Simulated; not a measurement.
# C5H6FN at 3 levels of theory: results, times and hardware

C5H6FN (SMILES FC1=CCCN=C1) has 13 atoms, and is taken here as neutral and with spin multiplicity 1. A run at the CCSD(T)/def2-SVP level (128 basis functions) needed 18 s, on 2 threads of an Intel Xeon Platinum 8375C (Ice Lake). Every run below took under a minute.

Neighbour distances: C–F 1.34 Å, C–N 1.28 to 1.46 Å, C–C 1.34 to 1.54 Å, C–H 1.09 to 1.11 Å. Single points, run with an electronic-structure code. Each run used 2 threads of an Intel Xeon Platinum 8375C (Ice Lake).
- MP2 (def2-TZVPP, 301 functions; 7 frozen orbitals): 10 s; energy −348.05700 hartree, correlation energy −1.24690 hartree
- CCSD(T) (def2-SVP, 128 functions; 7 frozen orbitals): 18 s; energy −347.50112 hartree, correlation energy −1.09180 hartree

No ratio is drawn from the two times, since the runs differ in settings.

Another geometry was used too. Neighbour distances: C–F 1.35 Å, C–N 1.26 to 1.44 Å, C–C 1.33 to 1.54 Å, C–H 1.08 to 1.10 Å. Single point, run with an electronic-structure code. Settings: def2-SVP (128 functions); no search from other starts. r²SCAN-D4 took 1.6 s on 2 threads of an Intel Xeon Platinum 8375C (Ice Lake). Result: energy −348.24310 hartree.

The CCSD(T)/def2-SVP run was launched with `dft run input.yaml --threads 2 --pin off --max-ram 4350MiB --events-out events.jsonl --progress --plain --runs-dir runs`.

Times are wall-clock times, each measured once on a host shared with other jobs, which makes it rough. The program was a development build of December 2026, and later builds may differ in speed. Unless noted, its times include a search for a lower state from other starts. The results hold for the settings shown, and need not be converged.
